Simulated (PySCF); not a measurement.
C4H6N at 2 levels of theory: results, times and hardware

C4H6N has 11 atoms, and is taken here as neutral and with spin multiplicity 2. A run at the PBE0-D3(BJ)/ma-def2-TZVP level (211 basis functions) finished in 18 s in PySCF, on 1 thread of an Intel Xeon Platinum 8488C (Sapphire Rapids).

Neighbour distances: C–N 1.17 Å, C–C 1.49 to 1.51 Å, C–H 1.10 to 1.13 Å. Single points, computed with PySCF 2.14.0 (with in-house routines). Settings: ma-def2-TZVP (211 functions); unrestricted; density fitting.

Method       Energy (hartree)  Dipole (D)  Wall time  Hardware
M06-2X       −210.67903        3.40        44 s       1 thread, Arm Neoverse V1
PBE0-D3(BJ)  −210.52456        3.38        18 s       1 thread, Intel Xeon Platinum 8488C (Sapphire Rapids)

No cost ratio is given, since the runs differ in hardware and settings.

Each time is the wall time of a single run on a shared host, where other jobs can slow it. The results hold for the settings shown, and need not be converged.
